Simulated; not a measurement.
# InGeSi2H: results and run times by method

InGeSi2H (SMILES [SiH]1=[Ge]2[In+][Si-]12) has 5 atoms, and is taken here as neutral and with spin multiplicity 3, which need not be its ground state. A run at the PBE0/def2-TZVPD level (205 basis functions) needed 69 s, on 1 thread of an Intel Xeon 6975P-C (Granite Rapids). Every run below took under five minutes.

Neighbour distances include: In–Ge 3.02 Å, In–Si 2.86 Å, Ge–Si 2.29 to 2.72 Å, Si–Si 2.20 Å. Single point, computed with an electronic-structure code. Settings: def2-TZVPD (205 functions); unrestricted; core potential. PBE0 took 69 s on 1 thread of an Intel Xeon 6975P-C (Granite Rapids). Result: energy −2846.17234 hartree.

Another geometry was used too. Neighbour distances include: In–Ge 2.87 Å, In–Si 2.81 Å, Ge–Si 2.26 to 2.67 Å, Si–Si 2.25 Å. Single point, computed with an electronic-structure code. Settings: def2-SVP (99 functions); unrestricted; no search from other starts; core potential. r²SCAN-D4 took 7.8 s on 1 thread of an Intel Xeon 6975P-C (Granite Rapids). Result: energy −2846.22584 hartree.

The PBE0/def2-TZVPD run was launched with `dft run input.yaml --threads 1 --pin off --max-ram 2610MiB --events-out events.jsonl --progress --plain --runs-dir runs`.

Times are wall-clock times, each measured once on a host shared with other jobs, which makes it rough. The times of the program are those of a development build of December 2026. Unless noted, its times include a search for a lower state from other starts. Results belong to these settings; their convergence is not shown here.
